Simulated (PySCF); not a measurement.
How long does PBE0 take for C5H11N?

C5H11N (SMILES NCCC1CC1) has 17 atoms, and is taken here as neutral and with spin multiplicity 1. An NMR calculation at the PBE0/pcSseg-1 level (157 basis functions) took 18 s in PySCF, on 1 thread of an Arm Neoverse V2. Every run below took under five minutes.

Neighbour distances: C–N 1.45 Å, C–C 1.50 to 1.53 Å, N–H 1.01 to 1.02 Å, C–H 1.08 to 1.10 Å. NMR calculations, run with PySCF 2.14.0 (with in-house routines). Settings: density fitting. Each run used 1 thread of an Arm Neoverse V2.

Method  Basis                         Mean C shielding (ppm)  Mean H shielding (ppm)  HOMO–LUMO gap (eV)  Wall time  Notes
OLYP    ANO-RCC-VDZP (139 functions)  163.3                   30.74                   4.62                60 s
PBE     6-31G (76 functions)          173.1                   31.78                   6.20                16 s       also field gradients
PBE0    pcSseg-1 (157 functions)      163.8                   30.73                   8.23                18 s       also field gradients and fields on a grid

No ratio to PBE/6-31G is drawn for PBE0/pcSseg-1, since the runs differ in settings.

Each time is the wall time of a single run on a host shared with other jobs, which makes it rough. Results belong to these settings; their convergence is not shown here.
